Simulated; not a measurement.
# What PBE and CCSD(T) cost for C2H4ClF

C2H4ClF has 8 atoms, and is taken here as neutral and with spin multiplicity 1. A run at the CCSD(T)/def2-TZVPP level (191 basis functions) took 82 s, on 2 threads of an Arm Neoverse V2.

Neighbour distances: C–Cl 1.60 to 1.63 Å, F–H 0.96 Å, C–H 1.08 to 1.10 Å. No bond of normal length joins HF and C2H3Cl, which come within 1.76 Å. Single points, computed with an electronic-structure code. Settings: def2-TZVPP (191 functions). Hardware for each run: 2 threads of an Arm Neoverse V2.
- PBE-D4: 1.8 s; energy −638.13624 hartree
- r²SCAN-D4: 4.0 s; energy −638.39011 hartree
- B3LYP-D4: 2.7 s; energy −638.53285 hartree
- PBE0-D4: 2.6 s; energy −638.16240 hartree, HOMO–LUMO gap 3.91 eV
- ωB97M-V: 8.5 s; energy −638.39926 hartree
- CCSD(T) (8 frozen orbitals): 82 s; energy −637.69319 hartree, correlation energy −0.90082 hartree

On like hardware and at like settings, r²SCAN-D4 took about 2.3 times as long as PBE-D4, ωB97M-V about 4.8 times and CCSD(T) about 47 times.

The CCSD(T) run was launched with `dft run in.yaml --threads 2 --pin off --events-out ev --progress --plain --max-ram 4352MiB`.

Times are wall-clock times, each measured once on a host shared with other jobs, which makes it rough. The program was a development build of December 2026, and later builds may differ in speed. Unless noted, its times include a search for a lower state from other starts. The results hold for the settings shown, and need not be converged.
